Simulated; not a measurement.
# InH2O: results and run times by method

InH2O (SMILES [OH][InH+]) has 4 atoms, and is taken here with a charge of +1 and with spin multiplicity 1. A run at the CCSD(T)/def2-TZVPP level (109 basis functions) took 7.5 s, on 1 thread of an Intel Xeon Platinum 8175M (Skylake). Every run below took under ten seconds.

Neighbour distances: In–O 1.92 Å, In–H 1.66 Å, O–H 0.97 Å. Single points, run with an electronic-structure code. Settings: core potential. Each run used 1 thread of an Intel Xeon Platinum 8175M (Skylake).
- PBE0 (def2-TZVPD, 114 functions; also forces): 3.3 s; energy −266.23112 hartree, HOMO–LUMO gap 6.93 eV
- CCSD(T) (def2-TZVPP, 109 functions; 5 frozen orbitals): 7.5 s; energy −265.53808 hartree, correlation energy −0.52516 hartree

No ratio is drawn from the two times, since the runs differ in settings.

Another geometry was used too. Neighbour distances: In–O 1.92 Å, In–H 1.73 Å, O–H 0.97 Å. Single point, computed with an electronic-structure code. Settings: def2-SVP (50 functions); no search from other starts; core potential. r²SCAN-D4 took 1.2 s on 1 thread of an Intel Xeon Platinum 8175M (Skylake). Result: energy −266.23320 hartree, HOMO–LUMO gap 4.74 eV.

The CCSD(T)/def2-TZVPP run was launched with `dft run input.yaml --threads 1 --pin off --max-ram 2610MiB --events-out events.jsonl --progress --plain --runs-dir runs`.

Times are wall-clock times, each measured once on a shared host, where other jobs can slow it. The program was a development build of December 2026, and later builds may differ in speed. Unless noted, its times include a search for a lower state from other starts. Results belong to these settings; their convergence is not shown here.
